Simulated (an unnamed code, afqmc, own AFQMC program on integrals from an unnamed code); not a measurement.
# Timings for H3: PBE, full CI and more

H3 has 3 atoms, and is taken here as neutral and with spin multiplicity 2. A run at the full CI/cc-pVQZ level (90 basis functions) needed 6.5 s in the unnamed code, on 1 thread of an Arm Neoverse V1.

Neighbour distances: H–H 0.74 Å. No bond of normal length joins H2 and H, which come within 1.14 Å. The geometry need not be a minimum. Single points, run with the unnamed code.

| Method | Basis | Energy (hartree) | Correlation energy (hartree) | Dipole (D) | Wall time | Hardware | Notes |
| --- | --- | --- | --- | --- | --- | --- | --- |
| BLYP | cc-pVQZ (90 functions) | −1.66102 | – | – | 0.45 s | 1 thread, Arm Neoverse V1 | unrestricted |
| PBE | cc-pVQZ (90 functions) | −1.65819 | – | – | 0.45 s | 1 thread, Arm Neoverse V1 | unrestricted |
| r²SCAN | cc-pVQZ (90 functions) | −1.66659 | – | 0.22 | 1.0 s | 1 thread, Arm Neoverse V1 | unrestricted; also forces |
| HF | cc-pVQZ (90 functions) | −1.61041 | – | – | 0.15 s | 1 thread, Arm Neoverse V1 | unrestricted |
| B3LYP | cc-pVQZ (90 functions) | −1.67486 | – | – | 0.48 s | 1 thread, Arm Neoverse V1 | unrestricted |
| HSE06 | cc-pVQZ (90 functions) | −1.65941 | – | – | 0.63 s | 1 thread, Arm Neoverse V1 | unrestricted |
| ωB97M-V | cc-pVQZ (90 functions) | −1.64250 | – | 0.25 | 1.9 s | 1 thread, Arm Neoverse V1 | unrestricted; also forces |
| B2PLYP | cc-pVQZ (90 functions) | −1.65859 | – | – | 0.75 s | 1 thread, Arm Neoverse V1 | no frozen orbitals; unrestricted |
| RPA@PBE | cc-pVQZ (90 functions) | −1.71528 | −0.10952 | – | 0.75 s | 1 thread, Arm Neoverse V1 | no frozen orbitals; unrestricted |
| FIC-NEVPT4(SD)(3,3) | cc-pVDZ (15 functions) | −1.64499 | – | – | 0.12 s | 1 thread, Arm Neoverse V1 | restricted open-shell |
| CCSD(T) | cc-pVQZ (90 functions) | −1.65930 | −0.04889 | – | 15 s | 1 thread, Arm Neoverse V1 | no frozen orbitals; unrestricted; also forces |
| CCSD(T) | def2-QZVPP (90 functions) | −1.65943 | −0.04888 | – | 12 s | 1 × NVIDIA H100 + 1 thread, AMD EPYC 7R13 (Zen 3) | no frozen orbitals; unrestricted |
| CCSDT | cc-pVQZ (90 functions) | −1.65939 | −0.04898 | – | 50 s | 1 thread, Arm Neoverse V1 | no frozen orbitals; unrestricted |
| CCSDT(Q) | 6-31++G** (18 functions) | −1.64627 | −0.03924 | – | 0.87 s | 1 thread, Arm Neoverse V1 | no frozen orbitals; unrestricted |
| full CI | cc-pVQZ (90 functions) | −1.65939 | – | – | 6.5 s | 1 thread, Arm Neoverse V1 | no frozen orbitals; restricted open-shell |

No ratio to PBE/cc-pVQZ is drawn for the higher levels, because of different hardware or settings or searches for a lower state.

The geometry is the same as above. Single point, run with afqmc (an in-house AFQMC program). Settings: cc-pVTZ (42 functions); unrestricted; 3 correlated electrons; integrals made beforehand; AFQMC/CISD (phaseless, with the CISD trial state; statistical error 0.01 millihartree) on one NVIDIA H100 GPU and 2 threads of an AMD EPYC 7R13 (Zen 3). Result: energy −1.65743 hartree.

Another geometry was used too. No bond of normal length joins H, H and H, which come within 0.81 Å. The geometry need not be a minimum. Single points, run with the unnamed code. Settings: unrestricted.

| Method | Basis | Energy (hartree) | Correlation energy (hartree) | Wall time | Hardware | Notes |
| --- | --- | --- | --- | --- | --- | --- |
| PBE | cc-pVQZ (90 functions) | −1.65579 | – | 0.48 s | 1 thread, Arm Neoverse V1 |  |
| MP2 | def2-SVPD (24 functions) | −1.63023 | −0.03424 | 0.06 s | 1 thread, Arm Neoverse V2 | no frozen orbitals |

The full CI/cc-pVQZ run was launched with `dft run in.yaml --threads 1 --pin off --events-out ev --progress --plain --max-ram 2393MiB`.

Each time is the wall time of a single run on a shared host, where other jobs can slow it. Other jobs may have used the GPU too. The times of the unnamed code are those of a development build of December 2026. Unless noted, its times include a search for a lower state from other starts. The results hold for the settings shown, and need not be converged.
